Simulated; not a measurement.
# How long does CCSD(T) take for InBNH2?

InBNH2 has 5 atoms, and is taken here with a charge of +1 and with spin multiplicity 1. A run at the CCSD(T)/def2-TZVPP level (140 basis functions) took 12 s, on 1 thread of an Intel Xeon 6975P-C (Granite Rapids). Every run below took under a minute.

Neighbour distances: B–N 1.35 Å, N–H 1.03 Å. No bond of normal length joins BNH2 and In, which come within 2.83 Å. Single points, run with an electronic-structure code. Settings: core potential. Hardware for each run: 1 thread of an Intel Xeon 6975P-C (Granite Rapids).

| Method | Basis | Energy (hartree) | Correlation energy (hartree) | HOMO–LUMO gap (eV) | Wall time | Notes |
| --- | --- | --- | --- | --- | --- | --- |
| PBE0 | def2-TZVPD (148 functions) | −270.62838 | – | 4.76 | 2.5 s | also forces |
| CCSD(T) | def2-TZVPP (140 functions) | −269.90885 | −0.56748 | – | 12 s | 6 frozen orbitals |

No cost ratio is given, since the runs differ in settings.

Another geometry was used too. Neighbour distances: B–N 1.32 Å, N–H 1.01 Å. No bond of normal length joins BNH2 and In, which come within 2.92 Å. Single point, run with an electronic-structure code. Settings: def2-SVP (64 functions); no search from other starts; core potential. r²SCAN-D4 took 0.86 s on 1 thread of an Intel Xeon 6975P-C (Granite Rapids). Result: energy −270.64624 hartree, HOMO–LUMO gap 3.39 eV.

The CCSD(T)/def2-TZVPP run was launched with `dft run input.yaml --threads 1 --pin off --max-ram 2610MiB --events-out events.jsonl --progress --plain --runs-dir runs`.

Each time is the wall time of a single run on a shared host, where other jobs can slow it. The program was a development build of December 2026, and later builds may differ in speed. Unless noted, its times include a search for a lower state from other starts. Results belong to these settings; their convergence is not shown here.
